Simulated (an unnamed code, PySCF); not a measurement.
# C3H6BFO2: results and run times by method

C3H6BFO2 (SMILES OB(F)OC1CC1) has 13 atoms, and is taken here as neutral and with spin multiplicity 1. A run at the CCSD(T)/def2-SVP level (128 basis functions) took 19 s in the unnamed code, on 2 threads of an Intel Xeon.

Neighbour distances include: C–O 1.40 Å, B–F 1.33 Å, B–O 1.36 to 1.37 Å, C–C 1.49 to 1.51 Å. Single points, run with the unnamed code. Hardware for each run: 2 threads of an Intel Xeon.

| Method | Basis | Energy (hartree) | Correlation energy (hartree) | Wall time | Notes |
| --- | --- | --- | --- | --- | --- |
| MP2 | def2-TZVPP (301 functions) | −392.55819 | −1.31184 | 12 s | 7 frozen orbitals |
| CCSD(T) | def2-SVP (128 functions) | −391.89605 | −1.11312 | 19 s | 7 frozen orbitals |

No cost ratio is given, since the runs differ in settings.

Another geometry was used too. Neighbour distances include: B–F 1.35 Å, C–O 1.40 Å, B–O 1.33 to 1.35 Å, C–C 1.50 Å. NMR calculation with field gradients, computed with PySCF 2.14.0 (with in-house routines). Settings: pcSseg-1 (149 functions); density fitting; PBE0. Result: mean C shielding 164.5 ppm, mean H shielding 30.01 ppm, HOMO–LUMO gap 9.01 eV.

Another geometry was used too. Neighbour distances include: C–O 1.40 Å, B–F 1.33 Å, B–O 1.34 to 1.35 Å, C–C 1.50 Å. Single point, run with the unnamed code. Settings: def2-SVP (128 functions); no search from other starts. r²SCAN-D4 took 3.6 s on 2 threads of an Intel Xeon. Result: energy −392.69824 hartree.

The CCSD(T)/def2-SVP run was launched with `dft run input.yaml --threads 2 --pin off --max-ram 4350MiB --events-out events.jsonl --progress --plain --runs-dir runs`.

Each time is the wall time of a single run on a shared host, where other jobs can slow it. The times of the unnamed code are those of a development build of December 2026. Unless noted, its times include a search for a lower state from other starts. Results belong to these settings; their convergence is not shown here.
